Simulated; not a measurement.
# MoGa at 2 levels of theory: results, times and hardware

The system is a crystal of composition MoGa. A run at the r²SCAN level (4 atoms, 12×12×6 k mesh) took 46 s, on 1 thread of an Intel Xeon at 2.5 GHz (Skylake/Cascade Lake). Every run below took under five minutes.

Cell: 4 atoms, space group P4/nmm, edges of 3.298, 3.298 and 5.718 Å, angles of 90°, 15.55 Å³ per atom. Single points with forces and stress, run with an electronic-structure code. Settings: a 12×12×6 k mesh; no spin polarisation. Hardware for each run: 1 thread of an Intel Xeon at 2.5 GHz (Skylake/Cascade Lake).

| Method | Basis | Gap (eV) | Pressure (GPa) | Largest force (eV/Å) | Wall time | Notes |
| --- | --- | --- | --- | --- | --- | --- |
| PBE | PAW, 420 eV | none | 0.0 | 0.001 | 2.2 min | also bands on a path, DOS, Bader charges and populations |
| r²SCAN | PAW, 500 eV | none | −3.5 | 0.074 | 46 s |  |

No cost ratio is given, since the runs differ in settings.

The r²SCAN run was launched with `dft run input.yaml --threads 1 --pin off --max-ram 2560MiB --backend cpu --events-out ev --progress --plain --runs-dir out`.

Each time is the wall time of a single run on a shared host, where other jobs can slow it. The program was a development build of December 2026, and later builds may differ in speed. The results hold for the settings shown, and need not be converged.
